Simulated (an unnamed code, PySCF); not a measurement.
# C2H11NOSi2 at 3 levels of theory: results, times and hardware

C2H11NOSi2 (SMILES CCO[SiH2]N[SiH3]) has 17 atoms, and is taken here as neutral and with spin multiplicity 1. A TDDFT calculation at the CAM-B3LYP/def2-SVPD level (219 basis functions) finished in PySCF, on 1 thread of an Arm Neoverse N1.

Neighbour distances include: Si–O 1.61 Å, Si–N 1.73 to 1.74 Å, C–O 1.40 Å, C–C 1.52 Å. Single points, run with the unnamed code. Each one ran with 4 threads of an Arm Neoverse V1.

| Method | Basis | Energy (hartree) | Wall time | Notes |
| --- | --- | --- | --- | --- |
| r²SCAN-D4 | def2-SVP (147 functions) | −791.34515 | 2.1 s | no search from other starts |
| HF | STO-3G (49 functions) | −780.06755 | 0.20 s |  |

No cost ratio is given, since the runs differ in settings.

Another geometry was used too. Neighbour distances include: Si–O 1.66 Å, Si–N 1.72 to 1.75 Å, C–O 1.41 Å, C–C 1.51 Å. TDDFT calculation with polarisability, computed with PySCF 2.14.0 (with in-house routines). Settings: def2-SVPD (219 functions); density fitting; continuum solvent, chloroform; CAM-B3LYP (6 singlets). Result: lowest singlet excitation 6.44 eV, HOMO–LUMO gap 9.84 eV.

The r²SCAN-D4/def2-SVP run was launched with `dft run input.yaml --threads 4 --pin off --max-ram 7830MiB --events-out events.jsonl --progress --plain --runs-dir runs`.

Times are wall-clock times, each measured once on a host shared with other jobs, which makes it rough. The unnamed code was a development build of December 2026, and later builds may differ in speed. Unless noted, its times include a search for a lower state from other starts. Results belong to these settings; their convergence is not shown here.
